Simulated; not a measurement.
# What PBE and CCSD(T) cost for CH2AlO

CH2AlO has 5 atoms, and is taken here as neutral and with spin multiplicity 2. A run at the CCSD(T)/def2-TZVPP level (132 basis functions) took 28 s, on 2 threads of an Arm Neoverse V2.

Neighbour distances: Al–O 1.76 Å, C–O 1.35 Å, C–H 1.09 Å. Single points, computed with an electronic-structure code. Settings: def2-TZVPP (132 functions); unrestricted. Hardware for each run: 2 threads of an Arm Neoverse V2.

| Method | Energy (hartree) | Correlation energy (hartree) | Wall time | Notes |
| --- | --- | --- | --- | --- |
| PBE-D4 | −356.71480 | – | 1.9 s |  |
| r²SCAN-D4 | −356.88841 | – | 6.0 s |  |
| B3LYP-D4 | −357.01005 | – | 2.1 s |  |
| PBE0-D4 | −356.73662 | – | 2.5 s |  |
| ωB97M-V | −356.92502 | – | 8.0 s |  |
| CCSD(T) | −356.32410 | −0.47875 | 28 s | 7 frozen orbitals |

No ratio to PBE-D4 is drawn for the higher levels, because of different settings or searches for a lower state.

The CCSD(T) run was launched with `dft run in.yaml --threads 2 --pin off --events-out ev --progress --plain --max-ram 4352MiB`.

Each time is the wall time of a single run on a shared host, where other jobs can slow it. The program was a development build of December 2026, and later builds may differ in speed. Unless noted, its times include a search for a lower state from other starts. The results hold for the settings shown, and need not be converged.
